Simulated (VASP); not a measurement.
# What PBE and r²SCAN cost for UNi5

The system is a crystal of composition UNi5. A run at the r²SCAN+U level (6 atoms, 8×8×8 k mesh) took 58 min in VASP, with 4 MPI ranks on an AMD EPYC 7R13 (Zen 3).

Cell: 6 atoms, space group F-43m, edges of 4.794 Å, angles of 60°, 12.99 Å³ per atom. Single point with populations, computed with VASP 6.6.1. Settings: plane waves to 540 eV with PAW (Ni, U); an 8×8×8 k mesh; spin-polarised. PBE+U (U = 4 eV on U) took 15 min with 1 MPI rank on an Intel Xeon Platinum 8559C (Emerald Rapids). Result: no gap, pressure 0.3 GPa.

Another cell: 6 atoms, edges of 4.835, 4.830 and 4.830 Å, angles of 60°, 13.30 Å³ per atom. Single point with forces, stress and populations, run with VASP 6.6.1. Settings: plane waves to 800 eV with PAW (Ni, U); an 8×8×8 k mesh; spin-polarised. r²SCAN+U (U = 2 eV on U) took 58 min with 4 MPI ranks on an AMD EPYC 7R13 (Zen 3). Result: no gap, pressure −10.5 GPa, largest force 0.394 eV/Å.

The time of r²SCAN+U includes a first step with PBE, which took 30 min.

Each step of the r²SCAN+U run was launched with `mpirun -np 4 vasp_std > vasp.out`.

Times are wall-clock times, each measured once on a host shared with other jobs, which makes it rough. Some runs may not have reached the lowest state. The results hold for the settings shown, and need not be converged.
